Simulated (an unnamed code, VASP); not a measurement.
# How long does r²SCAN take for Ba2HfO4?

The system is a crystal of composition Ba2HfO4. A relaxation of cell and atoms at the r²SCAN+rVV10 level (7 atoms, 6×6×6 k mesh) took 3.4 min in the unnamed code, on 4 threads of an Arm Neoverse V1.

Starting cell: 7 atoms, space group Imm2, edges of 6.422, 6.422 and 6.820 Å, angles of 122.1°, 122.1° and 38.7°, 20.78 Å³ per atom. Relaxation of cell and atoms, computed with the unnamed code. Further output: fields on a grid. Settings: plane waves to 500 eV with PAW; a 6×6×6 k mesh; no spin polarisation. r²SCAN+rVV10 took 3.4 min on 4 threads of an Arm Neoverse V1. Result: relaxed volume 20.98 Å³/atom, gap 3.06 eV.

The cell is the same as at the start above. Single point with forces and stress, run with VASP 6.6.1. Settings: plane waves to 600 eV with PAW (Ba_sv, Hf_pv, O); a 6×6×4 k mesh; no spin polarisation; PBEsol, with 1 MPI rank on an Intel Xeon. Result: gap 2.81 eV, pressure 0.7 GPa, largest force 0.246 eV/Å.

The r²SCAN+rVV10 run was launched with `dft run input.yaml --threads 4 --pin off --max-ram 4608MiB --backend cpu --events-out ev --progress --plain --runs-dir out`.

Each time is the wall time of a single run on a shared host, where other jobs can slow it. The unnamed code was a development build of December 2026, and later builds may differ in speed. Gaps are read on the k mesh, which can miss the band edges. Results belong to these settings; their convergence is not shown here.
